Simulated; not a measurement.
# In4SbN3: results and run times by method

The system is a crystal of composition In4SbN3. A run at the r²SCAN level (8 atoms, 8×8×8 k mesh) took 47 s, on 2 threads of an AMD EPYC 7R13 (Zen 3).

Cell: 8 atoms, space group R3m, edges of 15.298 Å, angles of 13°, 19.80 Å³ per atom. Single points with forces, stress and bands on a path, computed with an electronic-structure code. Settings: an 8×8×8 k mesh; no spin polarisation. Each one ran with 2 threads of an AMD EPYC 7R13 (Zen 3).
- PBE (plane waves to 420 eV with PAW): 39 s; no gap, pressure 2.7 GPa, largest force 0.304 eV/Å
- r²SCAN (plane waves to 500 eV with PAW): 47 s; no gap, pressure 0.0 GPa, largest force 0.004 eV/Å

No ratio is drawn from the two times, since the runs differ in settings.

Starting cell: 8 atoms, space group R3m, edges of 15.168 Å, angles of 13.3°, 20.12 Å³ per atom. Relaxation of cell and atoms, computed with an electronic-structure code. Settings: plane waves to 500 eV with PAW; an 8×8×8 k mesh; no spin polarisation. r²SCAN took 4.3 min on 2 threads of an AMD EPYC 7R13 (Zen 3). Result: relaxed volume 19.80 Å³/atom, no gap.

The r²SCAN (single point) run was launched with `dft run input.yaml --threads 2 --pin off --max-ram 29491MiB --backend cpu --events-out ev --progress --plain --runs-dir out`.

Each time is the wall time of a single run on a shared host, where other jobs can slow it. The times of the program are those of a development build of December 2026. The results hold for the settings shown, and need not be converged.
